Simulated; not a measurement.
# Li4Te2: results and run times by method

Li4Te2 has 6 atoms, and is taken here with a charge of −1 and with spin multiplicity 2. A run at the CCSD(T)/def2-SVPD level (118 basis functions) finished in 85 s, on 4 threads of an Arm Neoverse V1, building on an earlier run.

Neighbour distances: Li–Te 2.55 to 2.65 Å, Li–Li 2.62 to 3.04 Å. Single points, run with an electronic-structure code. Settings: unrestricted; no search from other starts. Each run used 4 threads of an Arm Neoverse V1.

| Method | Basis | Energy (hartree) | Correlation energy (hartree) | Wall time | Notes |
| --- | --- | --- | --- | --- | --- |
| PBE-D4 | def2-TZVPD (186 functions) | −566.31534 | – | 4.3 s | core potential; started from an earlier run; also forces |
| B97M-V | def2-TZVPD (186 functions) | −566.47468 | – | 22 s | core potential; started from an earlier run |
| r²SCAN-D4 | def2-TZVPD (186 functions) | −566.61480 | – | 11 s | core potential; started from an earlier run |
| HF | STO-3G (74 functions) | −13123.97881 | – | 0.95 s |  |
| PBE0-D4 | def2-TZVPD (186 functions) | −566.37467 | – | 6.5 s | core potential; started from an earlier run |
| r²SCANh-D4 | def2-TZVPD (186 functions) | −566.59395 | – | 14 s | core potential; started from an earlier run |
| ωB97M-V | def2-TZVPD (186 functions) | −566.32329 | – | 20 s | core potential; started from an earlier run |
| B2PLYP | def2-TZVPD (186 functions) | −566.03901 | – | 8.5 s | 8 frozen orbitals; core potential; started from an earlier run |
| MP2 | def2-TZVPD (186 functions) | −565.18746 | −1.09069 | 5.0 s | 8 frozen orbitals; core potential; started from an earlier run |
| RPA@PBE | def2-TZVPD (186 functions) | −565.56703 | −1.50622 | 11 s | 8 frozen orbitals; core potential; started from an earlier run |
| CCSD(T) | def2-SVPD (118 functions) | −564.38558 | −0.32324 | 85 s | 8 frozen orbitals; core potential; started from an earlier run |

No ratio to PBE-D4/def2-TZVPD is drawn for the higher levels, since the runs differ in settings. The highest filled level lies above zero in at least one run, where the extra charge is then held only by the finite basis.

The CCSD(T)/def2-SVPD run was launched with `dft run in.yaml --threads 4 --pin off --events-out ev --progress --plain --max-ram 3916MiB`.

Each time is the wall time of a single run on a host shared with other jobs, which makes it rough. The program was a development build of December 2026, and later builds may differ in speed. The results hold for the settings shown, and need not be converged.
